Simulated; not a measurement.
In2Sb3: results and run times by method

In2Sb3 has 5 atoms, and is taken here as neutral and with spin multiplicity 4, which need not be its ground state. A run at the CCSD(T)/def2-SVP level (130 basis functions) took 2.9 min, on 4 threads of an Arm Neoverse V2, building on an earlier run. Every run below took under five minutes.

Neighbour distances: Sb–Sb 2.83 Å, In–Sb 3.04 to 3.33 Å. Single points, run with an electronic-structure code. Settings: unrestricted; no search from other starts; core potential; started from an earlier run. Each run used 4 threads of an Arm Neoverse V2.

Method     Basis                      Energy (hartree)  Correlation energy (hartree)  Wall time  Notes
PBE-D4     def2-TZVP (250 functions)  −1101.20356       –                             8.5 s
r²SCAN-D4  def2-TZVP (250 functions)  −1101.60962       –                             19 s
HF         def2-TZVP (250 functions)  −1096.34567       –                             77 s
BHLYP-D4   def2-TZVP (250 functions)  −1100.84270       –                             27 s
PBE0-D4    def2-TZVP (250 functions)  −1101.21705       –                             27 s
MP2        def2-TZVP (250 functions)  −1097.90593       −1.56024                      20 s       20 frozen orbitals
CCSD(T)    def2-SVP (130 functions)   −1096.83751       −0.52139                      2.9 min    20 frozen orbitals

No ratio to PBE-D4/def2-TZVP is drawn for the higher levels, because of different settings or a start from an earlier run. ⟨S²⟩ of the unrestricted determinant reaches 3.93, against 3.75 for a pure spin state.

The CCSD(T)/def2-SVP run was launched with:
    dft run in.yaml --threads 4 --pin off --events-out ev --progress --plain --max-ram 4787MiB

Each time is the wall time of a single run on a shared host, where other jobs can slow it. The program was a development build of December 2026, and later builds may differ in speed. Results belong to these settings; their convergence is not shown here.
